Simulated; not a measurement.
# Timings for BOCl: BLYP and PBE0

BOCl has 3 atoms, and is taken here with a charge of −1 and with spin multiplicity 2. A run at the PBE0/def2-TZVPD level (123 basis functions) took 2.1 s, on 1 thread of an Intel Xeon 6975P-C (Granite Rapids).

Neighbour distances: B–Cl 1.68 Å, B–O 1.21 Å. Single point, computed with an electronic-structure code. Settings: def2-TZVPD (123 functions); unrestricted; no search from other starts. PBE0 took 2.1 s on 1 thread of an Intel Xeon 6975P-C (Granite Rapids). Result: energy −560.12515 hartree.

Another geometry was used too. Neighbour distances: B–Cl 1.68 Å, B–O 1.20 Å. Single point with forces, computed with an electronic-structure code. Settings: def2-TZVPD (123 functions); unrestricted. BLYP took 7.0 s on 2 threads of an AMD EPYC 7R13 (Zen 3). Result: energy −560.38082 hartree.

The PBE0 run was launched with `dft run input.yaml --threads 1 --pin off --max-ram 2610MiB --events-out events.jsonl --progress --plain --runs-dir runs`.

Times are wall-clock times, each measured once on a shared host, where other jobs can slow it. The times of the program are those of a development build of December 2026. Unless noted, its times include a search for a lower state from other starts. Results belong to these settings; their convergence is not shown here.
